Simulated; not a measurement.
# NbH4O4Cl at 2 levels of theory: results, times and hardware

NbH4O4Cl has 10 atoms, and is taken here as neutral and with spin multiplicity 1. A run at the r²SCAN-D4/def2-SVP level (125 basis functions) took 3.9 s, on 2 threads of an Arm Neoverse V1. Every run below took under ten seconds.

Neighbour distances include: Nb–Cl 2.25 Å, Nb–O 1.79 to 2.33 Å, O–O 1.40 Å, Nb–H 1.66 Å. Single points, run with an electronic-structure code. Each one ran with 2 threads of an Arm Neoverse V1.
- r²SCAN-D4 (def2-SVP, 125 functions; no search from other starts; core potential): 3.9 s; energy −820.03962 hartree, HOMO–LUMO gap 3.78 eV
- HF (STO-3G, 60 functions): 0.63 s; energy −4468.46827 hartree

No ratio is drawn from the two times, since the runs differ in settings.

The r²SCAN-D4/def2-SVP run was launched with `dft run input.yaml --threads 2 --pin off --max-ram 5220MiB --events-out events.jsonl --progress --plain --runs-dir runs`.

Each time is the wall time of a single run on a shared host, where other jobs can slow it. The program was a development build of December 2026, and later builds may differ in speed. Unless noted, its times include a search for a lower state from other starts. The results hold for the settings shown, and need not be converged.
